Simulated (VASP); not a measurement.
# PuO2 at 5 levels of theory: results, times and hardware

The system is a crystal of composition PuO2. A run at the HSE06 level (3 atoms, 4×4×4 k mesh) took 33 min in VASP, with 1 MPI rank on an AMD EPYC 9R14 (Zen 4).

Cell: 3 atoms, space group Fm-3m, edges of 3.816 Å, angles of 60°, 13.09 Å³ per atom. Single points with populations, computed with VASP 6.6.1. Settings: spin-polarised.

| Method | Basis | k mesh | Gap (eV) | Pressure (GPa) | Net moment (μB) | Wall time | Hardware |
| --- | --- | --- | --- | --- | --- | --- | --- |
| PBE | PAW (O, Pu), 800 eV | 9×9×9 | none | −1.3 | 4.00 | 1.9 min | 1 MPI rank, Intel Xeon Platinum 8375C (Ice Lake) |
| PBEsol | PAW (O, Pu), 800 eV | 9×9×9 | none | −9.3 | 4.00 | 1.8 min | 1 MPI rank, Intel Xeon Platinum 8375C (Ice Lake) |
| r²SCAN | PAW (O, Pu), 800 eV | 9×9×9 | none | −2.9 | 4.00 | 5.6 min | 1 MPI rank, Intel Xeon Platinum 8375C (Ice Lake) |
| HSE06 | PAW (O, Pu), 640 eV | 4×4×4 | none | −6.0 | 4.00 | 33 min | 1 MPI rank, AMD EPYC 9R14 (Zen 4) |
| PBE0 | PAW (O, Pu), 640 eV | 5×5×5 | none | −5.6 | 4.00 | 1.8 h | 1 MPI rank, Intel Xeon Platinum 8488C (Sapphire Rapids) |

No ratio to PBE is drawn for r²SCAN, HSE06 or PBE0, because of different hardware or settings or possibly different states. The times of r²SCAN, HSE06 and PBE0 include a first step with PBE, which took 2.1 min, 22 s and 31 s.

Each step of the HSE06 run was launched with `mpirun -np 1 vasp_std > vasp.out`.

Each time is the wall time of a single run on a host shared with other jobs, which makes it rough. The 4×4×4 mesh is coarse, and a denser one would cost more. Some runs may not have reached the lowest state. Results belong to these settings; their convergence is not shown here.
